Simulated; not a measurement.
The cost of calculations on Nb6

Nb6 has 6 atoms, and is taken here with a charge of −1 and with spin multiplicity 2. A run at the RPA@PBE/def2-TZVPD level (240 basis functions) finished in 39 s, on 4 threads of an Arm Neoverse V1, building on an earlier run. Every run below took under five minutes.

Neighbour distances: Nb–Nb 2.39 to 3.93 Å. Single points, run with an electronic-structure code. Settings: unrestricted; no search from other starts. Hardware for each run: 4 threads of an Arm Neoverse V1.

Method     Basis                       Energy (hartree)  Correlation energy (hartree)  Wall time  Notes
PBE-D4     def2-TZVPD (240 functions)  −342.04032        –                             23 s       core potential; started from an earlier run; also forces
r²SCAN-D4  def2-TZVPD (240 functions)  −341.99141        –                             2.3 min    core potential; started from an earlier run
HF         STO-3G (162 functions)      −22295.63612      –                             3.4 min
B3LYP-D4   def2-TZVPD (240 functions)  −341.88233        –                             2.0 min    core potential; started from an earlier run
BHLYP-D4   def2-TZVPD (240 functions)  −340.97784        –                             2.8 min    core potential; started from an earlier run
PBE0-D4    def2-TZVPD (240 functions)  −341.71023        –                             2.2 min    core potential; started from an earlier run
B2PLYP     def2-TZVPD (240 functions)  −341.31087        –                             73 s       no frozen orbitals; core potential; started from an earlier run
MP2        def2-TZVPD (240 functions)  −340.17793        −2.30387                      49 s       no frozen orbitals; core potential; started from an earlier run
RPA@PBE    def2-TZVPD (240 functions)  −341.12121        −3.56324                      39 s       no frozen orbitals; core potential; started from an earlier run

No ratio to PBE-D4/def2-TZVPD is drawn for the higher levels, since the runs differ in settings. The highest filled level lies above zero in at least one run, where the extra charge is then held only by the finite basis. ⟨S²⟩ of the unrestricted determinant reaches 8.86, against 0.75 for a pure spin state.

The RPA@PBE/def2-TZVPD run was launched with:
    dft run in.yaml --threads 4 --pin off --events-out ev --progress --plain --max-ram 4787MiB

Each time is the wall time of a single run on a shared host, where other jobs can slow it. The times of the program are those of a development build of December 2026. The results hold for the settings shown, and need not be converged.
